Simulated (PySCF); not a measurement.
# How long does B97-2 take for C7H3NS2?

C7H3NS2 (SMILES N#Cc1csc2sccc12) has 13 atoms, and is taken here as neutral and with spin multiplicity 1. An NMR calculation at the B97-2/pcSseg-1 level (199 basis functions) took 26 s in PySCF, on 1 thread of an Intel Xeon Platinum 8581C (Emerald Rapids). Every run below took under a minute.

Neighbour distances: C–S 1.72 to 1.74 Å, C–N 1.15 Å, C–C 1.36 to 1.44 Å, C–H 1.08 Å. NMR calculation, run with PySCF 2.14.0 (with in-house routines). Settings: pcSseg-1 (199 functions); density fitting; continuum solvent, tetrahydrofuran. B97-2 took 26 s on 1 thread of an Intel Xeon Platinum 8581C (Emerald Rapids). Result: mean C shielding 53.3 ppm, mean H shielding 23.81 ppm, HOMO–LUMO gap 5.21 eV.

Another geometry was used too. Neighbour distances: C–S 1.72 to 1.74 Å, C–N 1.15 Å, C–C 1.35 to 1.43 Å, C–H 1.07 Å. NMR calculation with field gradients and fields on a grid, run with PySCF 2.14.0 (with in-house routines). Settings: pcSseg-1 (199 functions); density fitting; continuum solvent, water. KT2 took 29 s on 1 thread of an Intel Xeon Platinum 8581C (Emerald Rapids). Result: mean C shielding 61.2 ppm, mean H shielding 23.82 ppm, HOMO–LUMO gap 3.71 eV.

Times are wall-clock times, each measured once on a shared host, where other jobs can slow it. The results hold for the settings shown, and need not be converged.
